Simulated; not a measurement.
# Sn23H32: results and run times by method

Sn23H32 has 55 atoms, and is taken here with a charge of +1 and with spin multiplicity 2. A run at the PBE0-D4/def2-TZVP level (1342 basis functions) finished in 40 s, on one NVIDIA H100 GPU and 11 threads of an AMD EPYC 7R13 (Zen 3).

Neighbour distances: Sn–Sn 2.81 to 2.92 Å, Sn–H 1.74 to 1.99 Å. Single points, run with an electronic-structure code. Settings: def2-TZVP (1342 functions); unrestricted; no search from other starts; density fitting; core potential. Each one ran with one NVIDIA H100 GPU and 11 threads of an AMD EPYC 7R13 (Zen 3).

| Method | Energy (hartree) | Wall time | Notes |
| --- | --- | --- | --- |
| PBE-D4 | −4948.43397 | 26 s | started from an earlier run |
| r²SCAN-D4 | −4950.32068 | 25 s | started from an earlier run |
| PBE0-D4 | −4948.67702 | 40 s |  |

No ratio to PBE-D4 is drawn for r²SCAN-D4 or PBE0-D4, because of different settings or a start from an earlier run.

The PBE0-D4 run was launched with `dft run in.yaml --threads 11 --pin off --events-out ev --progress --plain --max-ram 174080MiB --backend cuda --devices 0, --max-vram 75GiB`.

Times are wall-clock times, each measured once on a shared host, where other jobs can slow it. The times of the program are those of a development build of December 2026. Results belong to these settings; their convergence is not shown here.
